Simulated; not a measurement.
# BSiNH3F: results and run times by method

BSiNH3F (SMILES FB1N[SiH2]1) has 7 atoms, and is taken here as neutral and with spin multiplicity 1. A run at the CCSD(T)/def2-TZVPP level (177 basis functions) took 38 s, on 2 threads of an Arm Neoverse V1.

Neighbour distances include: Si–N 1.77 Å, B–Si 1.92 Å, B–F 1.32 Å, B–N 1.38 Å. Single points, run with an electronic-structure code. Each run used 2 threads of an Arm Neoverse V1.

| Method | Basis | Energy (hartree) | Correlation energy (hartree) | HOMO–LUMO gap (eV) | Dipole (D) | Wall time | Notes |
| --- | --- | --- | --- | --- | --- | --- | --- |
| LDA | def2-TZVPP (177 functions) | −468.35985 | – | 4.81 | – | 1.1 s |  |
| BLYP-D4 | def2-TZVPP (177 functions) | −470.85844 | – | 4.87 | – | 1.9 s |  |
| B97M-V | def2-TZVPP (177 functions) | −470.77973 | – | 5.36 | – | 8.0 s |  |
| r²SCAN-D4 | def2-TZVPP (177 functions) | −470.77248 | – | 5.45 | 1.70 | 4.2 s | also forces |
| HF | cc-pVDZ (75 functions) | −469.30653 | – | – | 1.79 | 0.25 s | density fitting; also forces |
| HSE06-D4 | def2-TZVPP (177 functions) | −470.55776 | – | 6.12 | – | 2.6 s |  |
| PBE0-D4 | def2-TZVPP (177 functions) | −470.57304 | – | 6.89 | – | 2.3 s |  |
| r²SCAN0-D4 | def2-TZVPP (177 functions) | −470.74598 | – | 7.24 | – | 4.1 s |  |
| PBE-QIDH | def2-TZVPP (177 functions) | −470.45854 | – | – | – | 4.3 s | 8 frozen orbitals |
| MP2 | def2-QZVPP (331 functions) | −470.13412 | −0.72028 | – | – | 13 s | 8 frozen orbitals |
| RPA@PBE | def2-TZVPP (177 functions) | −470.42335 | −1.07619 | – | – | 3.9 s | 8 frozen orbitals |
| CCSD(T) | def2-TZVPP (177 functions) | −470.11356 | −0.71703 | – | – | 38 s | 8 frozen orbitals |

With matching settings and hardware, PBE-QIDH/def2-TZVPP took about 3.9 times as long as LDA/def2-TZVPP, RPA@PBE/def2-TZVPP about 3.5 times and CCSD(T)/def2-TZVPP about 34 times. No ratio to LDA/def2-TZVPP is drawn for r²SCAN-D4/def2-TZVPP or MP2/def2-QZVPP, since the runs differ in settings.

The CCSD(T)/def2-TZVPP run was launched with `dft run in.yaml --threads 2 --pin off --events-out ev --progress --plain --max-ram 4352MiB`.

Each time is the wall time of a single run on a host shared with other jobs, which makes it rough. The program was a development build of December 2026, and later builds may differ in speed. Unless noted, its times include a search for a lower state from other starts. The results hold for the settings shown, and need not be converged.
